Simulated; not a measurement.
# The cost of calculations on C7H3NO5W

C7H3NO5W has 17 atoms, and is taken here with a charge of +1 and with spin multiplicity 2. A run at the PBE0-D4/def2-TZVP level (461 basis functions) took 3.1 min, on 4 threads of an Arm Neoverse V1.

Neighbour distances include: W–N 2.17 Å, W–C 2.02 to 2.07 Å, C–O 1.16 to 1.17 Å, C–N 1.17 Å. Single points, computed with an electronic-structure code. Settings: def2-TZVP (461 functions); unrestricted; no search from other starts; core potential. Each one ran with 4 threads of an Arm Neoverse V1.
- PBE-D4 (started from an earlier run): 55 s; energy −765.98372 hartree
- r²SCAN-D4 (started from an earlier run): 2.1 min; energy −766.36328 hartree
- PBE0-D4: 3.1 min; energy −765.88533 hartree

No ratio to PBE-D4 is drawn for r²SCAN-D4 or PBE0-D4, because of different settings or a start from an earlier run.

The PBE0-D4 run was launched with `dft run in.yaml --threads 4 --pin off --events-out ev --progress --plain --max-ram 6963MiB`.

Each time is the wall time of a single run on a host shared with other jobs, which makes it rough. The times of the program are those of a development build of December 2026. The results hold for the settings shown, and need not be converged.
